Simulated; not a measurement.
Timings for GaN2H6Cl: revPBE and B3LYP

GaN2H6Cl has 10 atoms, and is taken here as neutral and with spin multiplicity 1. A geometry optimisation at the B3LYP-D4/def2-SVP level (108 basis functions) needed 23 s, on 4 threads of an Arm Neoverse V2. Every run below took under a minute.

Neighbour distances at the start: Ga–Cl 2.17 Å, Ga–N 1.81 Å, Ga–H 1.57 Å, N–H 1.01 to 1.04 Å. No bond of normal length joins GaNH3Cl and NH3, which come within 1.87 Å. Geometry optimisation, run with an electronic-structure code. Settings: def2-SVP (108 functions). B3LYP-D4 took 23 s on 4 threads of an Arm Neoverse V2. Result: energy −2497.87146 hartree, dipole 4.62 D.

Neighbour distances at the start: Ga–Cl 2.19 Å, Ga–N 1.83 Å, Ga–H 1.57 Å, N–H 1.02 to 1.05 Å. No bond of normal length joins GaNH3Cl and NH3, which come within 1.87 Å. Geometry optimisation, run with an electronic-structure code. Settings: def2-SVP (108 functions). revPBE took 19 s on 2 threads of an AMD EPYC 9R45 (Zen 5). Result: energy −2497.52783 hartree, dipole 4.59 D.

The B3LYP-D4 run was launched with:
    dft run input.yaml --threads 4 --pin off --max-ram 5120MiB --backend cpu --events-out ev --progress --plain --runs-dir out

Each time is the wall time of a single run on a shared host, where other jobs can slow it. The times of the program are those of a development build of December 2026. Unless noted, its times include a search for a lower state from other starts. The results hold for the settings shown, and need not be converged.
